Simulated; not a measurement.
# How long does CCSD(T) take for SiSO2?

SiSO2 (SMILES O=[Si]1OS1) has 4 atoms, and is taken here as neutral and with spin multiplicity 1. A run at the CCSD(T)/def2-TZVPP level (146 basis functions) finished in 70 s, on 1 thread of an AMD EPYC (Zen 3).

Neighbour distances: Si–S 2.05 Å, S–O 1.88 Å, Si–O 1.52 to 1.64 Å. Single points, computed with an electronic-structure code. Hardware for each run: 1 thread of an AMD EPYC (Zen 3).

| Method | Basis | Energy (hartree) | Correlation energy (hartree) | HOMO–LUMO gap (eV) | Dipole (D) | Wall time | Notes |
| --- | --- | --- | --- | --- | --- | --- | --- |
| PBE0 | def2-TZVPD (169 functions) | −837.80277 | – | 4.46 | 2.39 | 13 s | also forces |
| CCSD(T) | def2-TZVPP (146 functions) | −837.05396 | −0.79617 | – | – | 70 s | 12 frozen orbitals |

No cost ratio is given, since the runs differ in settings.

Another geometry was used too. Neighbour distances: Si–S 2.09 Å, S–O 1.85 Å, Si–O 1.50 to 1.60 Å. Single point, computed with an electronic-structure code. Settings: def2-SVP (64 functions); no search from other starts. r²SCAN-D4 took 3.3 s on 1 thread of an AMD EPYC (Zen 3). Result: energy −837.65358 hartree.

The CCSD(T)/def2-TZVPP run was launched with `dft run input.yaml --threads 1 --pin off --max-ram 2610MiB --events-out events.jsonl --progress --plain --runs-dir runs`.

Each time is the wall time of a single run on a host shared with other jobs, which makes it rough. The program was a development build of December 2026, and later builds may differ in speed. Unless noted, its times include a search for a lower state from other starts. The results hold for the settings shown, and need not be converged.
